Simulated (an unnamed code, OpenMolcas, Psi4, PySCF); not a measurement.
# How long does CCSD(T) take for C3H5Cl?

C3H5Cl (SMILES C=CCCl) has 9 atoms, and is taken here as neutral and with spin multiplicity 1. A run at the CCSD(T)/def2-SVP level (85 basis functions) took 25 s in the unnamed code, on 1 thread of an Arm Neoverse V1.

Neighbour distances: C–Cl 1.79 Å, C–C 1.32 to 1.48 Å, C–H 1.08 to 1.09 Å. Single points, run with the unnamed code. Settings: def2-SVP (85 functions). Hardware for each run: 1 thread of an Arm Neoverse V1.

| Method | Energy (hartree) | Correlation energy (hartree) | HOMO–LUMO gap (eV) | Wall time | Notes |
| --- | --- | --- | --- | --- | --- |
| PBE | −576.91369 | – | 5.34 | 6.9 s |  |
| revPBE | −577.14874 | – | 5.38 | 6.0 s |  |
| r²SCAN | −577.16141 | – | 5.82 | 14 s |  |
| HF | −575.75787 | – | 14.33 | 2.7 s |  |
| B3LYP | −577.28466 | – | 7.18 | 7.5 s |  |
| PBE0 | −576.97220 | – | 7.65 | 9.6 s |  |
| ωB97M-V | −577.17879 | – | 12.13 | 72 s |  |
| PBE-QIDH | −576.81903 | – | – | 9.6 s | 8 frozen orbitals |
| MP2 | −576.29968 | −0.54182 | – | 3.3 s | 8 frozen orbitals |
| RPA@PBE | −576.62343 | −0.89342 | – | 13 s | 8 frozen orbitals |
| CCSD(T) | −576.36566 | −0.60779 | – | 25 s | 8 frozen orbitals |

At the same numerical settings on the same kind of machine, ωB97M-V took about 12 times as long as revPBE, MP2 about 0.55 times and RPA@PBE about 2.1 times. A ratio under one can come from fewer iterations or a quieter host. No ratio to revPBE is drawn for PBE-QIDH or CCSD(T), because of different settings or possibly different loads on the hosts. MP2 gives 89 % of the correlation energy of CCSD(T).

The geometry is the same as above. Single points, run with Psi4 1.11. Settings: def2-SVP (85 functions).

| Method | Energy (hartree) | Correlation energy (hartree) | HOMO–LUMO gap (eV) | Dipole (D) | Hardware | Notes |
| --- | --- | --- | --- | --- | --- | --- |
| PBE | −576.91369 | – | 5.35 | 1.72 | 1 thread, AMD EPYC 7R43 (Zen 3) | also forces |
| r²SCAN | −577.16135 | – | 5.81 | 1.91 | 1 thread, AMD EPYC 7R43 (Zen 3) | also forces |
| HF | −575.75787 | – | 14.33 | 2.13 | 1 thread, Intel Xeon Platinum 8259CL (Cascade Lake) | also forces |
| PBE0 | −576.97220 | – | 7.65 | 1.88 | 1 thread, AMD EPYC 9R45 (Zen 5) | also forces |
| B2PLYP | −576.98017 | – | – | – | 1 thread, AMD EPYC 9R45 (Zen 5) | 8 frozen orbitals; density fitting for correlation |
| MP2 | −576.29968 | −0.54182 | – | – | 1 thread, Intel Xeon Platinum 8259CL (Cascade Lake) | 8 frozen orbitals |
| MP3 | −576.34092 | −0.58306 | – | – | 1 thread, Intel Xeon Platinum 8259CL (Cascade Lake) | 8 frozen orbitals |
| CCSD(T) | −576.36566 | −0.60779 | – | – | 1 thread, Intel Xeon Platinum 8259CL (Cascade Lake) | 8 frozen orbitals |

MP2 gives 89 % of the correlation energy of CCSD(T).

The geometry is the same as above. Single points, computed with PySCF 2.14.0.

| Method | Basis | Energy (hartree) | Correlation energy (hartree) | HOMO–LUMO gap (eV) | Dipole (D) | Hardware | Notes |
| --- | --- | --- | --- | --- | --- | --- | --- |
| PBE | def2-SVP (85 functions) | −576.91369 | – | 5.35 | 1.72 | 1 thread, Arm Neoverse V1 |  |
| r²SCAN | def2-SVP (85 functions) | −577.16141 | – | 5.81 | 1.91 | 1 thread, Arm Neoverse V1 |  |
| HF | def2-SVP (85 functions) | −575.75787 | – | 14.33 | 2.13 | 1 thread, Arm Neoverse N1 | also forces |
| PBE0 | def2-SVP (85 functions) | −576.97220 | – | 7.65 | 1.88 | 1 thread, Arm Neoverse V1 |  |
| B2PLYP | def2-SVP (85 functions) | −576.98024 | – | – | – | 1 thread, Arm Neoverse V1 | 8 frozen orbitals |
| MP2 | 6-31G** (85 functions) | −576.51496 | −0.53710 | – | – | 1 thread, Arm Neoverse N1 | 8 frozen orbitals; also forces |
| CCSD(T) | def2-SVP (85 functions) | −576.36566 | −0.60779 | – | – | 1 thread, Arm Neoverse V1 | 8 frozen orbitals |

The geometry is the same as above. Single points, computed with OpenMolcas 26.06. Settings: def2-SVP (85 functions). Each run used 1 thread of an Arm Neoverse V1.

| Method | Energy (hartree) | Correlation energy (hartree) | HOMO–LUMO gap (eV) | Dipole (D) | Notes |
| --- | --- | --- | --- | --- | --- |
| PBE | −576.91369 | – | 5.35 | 1.72 | also forces |
| r²SCAN | −577.16141 | – | 5.81 | 1.91 | also forces |
| HF | −575.75787 | – | 14.33 | 2.13 | also forces |
| PBE0 | −576.97220 | – | 7.65 | 1.88 | also forces |
| B2PLYP | −576.98024 | – | – | – | 8 frozen orbitals |
| MP2 | −576.29968 | −0.54182 | – | – | 8 frozen orbitals |
| CCSD(T) | −576.36566 | −0.60779 | – | – | 8 frozen orbitals |

MP2 gives 89 % of the correlation energy of CCSD(T).

The CCSD(T)/def2-SVP (unnamed code) run was launched with `dft run run.yaml --threads 1 --pin off --max-ram 3480MiB --events-out events.jsonl --progress --plain --runs-dir runs`.

Each time is the wall time of a single run on a shared host, where other jobs can slow it. The unnamed code was a development build of December 2026, and later builds may differ in speed. Unless noted, its times include a search for a lower state from other starts. The results hold for the settings shown, and need not be converged.
